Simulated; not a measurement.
# Timings for SnC: PBE, HSE06 and more

The system is a crystal of composition SnC. A run at the HSE06 level (4 atoms, 6×6×4 k mesh) finished in 57 s, on 2 threads of an Arm Neoverse N1. Every run below took under a minute.

Cell: 4 atoms, space group P6_3/mmc, edges of 3.338, 3.338 and 5.770 Å, angles of 90°, 90° and 120°, 13.92 Å³ per atom. Single points with forces and stress, run with an electronic-structure code. Settings: no spin polarisation.
- PBE (plane waves to 420 eV with PAW; 6×6×4 mesh): 0.48 s on 4 threads of an Arm Neoverse V2; no gap, pressure 4.0 GPa
- r²SCAN (plane waves to 500 eV with PAW; 12×12×4 mesh; also bands on a path and fields on a grid): 14 s on 2 threads of an Arm Neoverse N1; no gap, pressure 0.0 GPa
- HSE06 (plane waves to 420 eV with PAW; 6×6×4 mesh; also fields on a grid): 57 s on 2 threads of an Arm Neoverse N1; no gap, pressure −2.4 GPa

No ratio to PBE is drawn for r²SCAN or HSE06, since the runs differ in hardware and settings.

Starting cell: 4 atoms, space group P6_3/mmc, edges of 3.367, 3.367 and 5.834 Å, angles of 90°, 90° and 120°, 14.32 Å³ per atom. Relaxation of cell and atoms, run with an electronic-structure code. Settings: plane waves to 500 eV with PAW; a 12×12×4 k mesh; no spin polarisation. r²SCAN took 49 s on 2 threads of an Arm Neoverse N1. Result: relaxed volume 13.92 Å³/atom, no gap.

The HSE06 run was launched with `dft run input.yaml --threads 2 --pin off --max-ram 2211MiB --backend cpu --events-out ev --progress --plain --runs-dir out`.

Times are wall-clock times, each measured once on a shared host, where other jobs can slow it. The program was a development build of December 2026, and later builds may differ in speed. The results hold for the settings shown, and need not be converged.
